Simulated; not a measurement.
Timings for NbN3H6O: revPBE, CCSD(T) and more

NbN3H6O (SMILES [NH2][Nb]([NH2])([NH2])=[O]) has 11 atoms, and is taken here as neutral and with spin multiplicity 3, which need not be its ground state. A run at the CCSD(T)/def2-SVP level (117 basis functions) finished in 2.7 min, on 2 threads of an Arm Neoverse V1. Every run below took under five minutes.

Neighbour distances: Nb–O 1.70 Å, Nb–N 2.00 to 2.16 Å, N–H 1.02 Å. Single points, run with an electronic-structure code. Settings: unrestricted; core potential. Each run used 2 threads of an Arm Neoverse V1.

Method   Basis                       Energy (hartree)  Correlation energy (hartree)  Wall time  Notes
MP2      def2-TZVPP (264 functions)  −299.56756        −1.33035                      38 s       4 frozen orbitals
CCSD(T)  def2-SVP (117 functions)    −298.99000        −1.07246                      2.7 min    4 frozen orbitals

No ratio is drawn from the two times, since the runs differ in settings.

Another geometry was used too. Neighbour distances: Nb–O 1.70 Å, Nb–N 1.99 Å, N–H 1.01 Å. Single points with forces, run with an electronic-structure code. Settings: unrestricted. Each run used 4 threads of an Intel Xeon 6975P-C (Granite Rapids).

Method         Basis                         Energy (hartree)  Dipole (D)  Wall time
revPBE-D3(BJ)  STO-3G (53 functions)         −3957.33536       2.75        9.5 s
r²SCAN50       x2c-TZVPPall (287 functions)  −4062.61149       6.07        1.7 min

No ratio is drawn from the two times, since the runs differ in settings.

The CCSD(T)/def2-SVP run was launched with:
    dft run input.yaml --threads 2 --pin off --max-ram 5220MiB --events-out events.jsonl --progress --plain --runs-dir runs

Each time is the wall time of a single run on a shared host, where other jobs can slow it. The times of the program are those of a development build of December 2026. Unless noted, its times include a search for a lower state from other starts. Results belong to these settings; their convergence is not shown here.
